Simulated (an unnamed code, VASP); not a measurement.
# Timings for BSi30: PBE and more

The system is a supercell of composition BSi30 with a charge of +1 per cell.

Cell: 31 atoms, edges of 9.474 Å, angles of 109.5°, 21.12 Å³ per atom. Single points with forces, run with the unnamed code. Settings: a 1×1×1 shifted k mesh; no spin polarisation. Each one ran with one NVIDIA H100 GPU and 2 threads of an AMD EPYC 7R13 (Zen 3).

| Method | Basis | Gap (eV) | Largest force (eV/Å) | Wall time |
| --- | --- | --- | --- | --- |
| LDA | PAW, 420 eV | 1.18 | 0.140 | 7.7 s |
| PBE | PAW, 550 eV | 1.22 | 0.008 | 19 s |
| r²SCAN | PAW, 500 eV | 1.35 | 0.110 | 13 s |

No ratio to PBE is drawn for r²SCAN, since the runs differ in settings.

Cell: 31 atoms, edges of 9.474 Å, angles of 109.5°, 21.12 Å³ per atom. Its atoms' positions may differ from those above. Single point with forces and stress, computed with VASP 6.6.1. Settings: plane waves to 420 eV with PAW (B, Si); a 1×1×1 shifted k mesh; no spin polarisation; PBE0 (PRECFOCK = Fast). Result: largest force 2.903 eV/Å.

The forces show that the atoms are well away from equilibrium. PBE0 includes a first step with PBE.

Each step of the PBE0 run was launched with `mpirun -np 1 vasp_std > vasp.out`.

Times are wall-clock times, each measured once on a host shared with other jobs, which makes it rough. Other jobs may have used the GPU too. The unnamed code was a development build of December 2026, and later builds may differ in speed. Gaps lie between the cell's highest filled and lowest empty level on the k mesh. The 1×1×1 mesh is coarse, and a denser one would cost more. The results hold for the settings shown, and need not be converged.
